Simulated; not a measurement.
# What r²SCAN and CCSD(T) cost for C6H8ClF

C6H8ClF (SMILES FCC1=C(Cl)CCC1) has 16 atoms, and is taken here as neutral and with spin multiplicity 1. A run at the CCSD(T)/def2-SVP level (156 basis functions) finished in 33 s, on 4 threads of an Intel Xeon Platinum 8259CL (Cascade Lake). Every run below took under a minute.

Neighbour distances: C–Cl 1.74 Å, C–F 1.39 Å, C–C 1.34 to 1.55 Å, C–H 1.10 to 1.11 Å. Single points, run with an electronic-structure code. Each run used 4 threads of an Intel Xeon Platinum 8259CL (Cascade Lake).
- MP2 (def2-TZVPP, 371 functions; 12 frozen orbitals): 13 s; energy −792.35173 hartree, correlation energy −1.42805 hartree
- CCSD(T) (def2-SVP, 156 functions; 12 frozen orbitals): 33 s; energy −791.62859 hartree, correlation energy −1.24106 hartree

No ratio is drawn from the two times, since the runs differ in settings.

Another geometry was used too. Neighbour distances: C–Cl 1.72 Å, C–F 1.38 Å, C–C 1.33 to 1.54 Å, C–H 1.09 to 1.10 Å. Single point, run with an electronic-structure code. Settings: def2-SVP (156 functions); no search from other starts. r²SCAN-D4 took 1.9 s on 4 threads of an Intel Xeon Platinum 8259CL (Cascade Lake). Result: energy −792.87374 hartree.

The CCSD(T)/def2-SVP run was launched with `dft run input.yaml --threads 4 --pin off --max-ram 7830MiB --events-out events.jsonl --progress --plain --runs-dir runs`.

Each time is the wall time of a single run on a host shared with other jobs, which makes it rough. The program was a development build of December 2026, and later builds may differ in speed. Unless noted, its times include a search for a lower state from other starts. The results hold for the settings shown, and need not be converged.
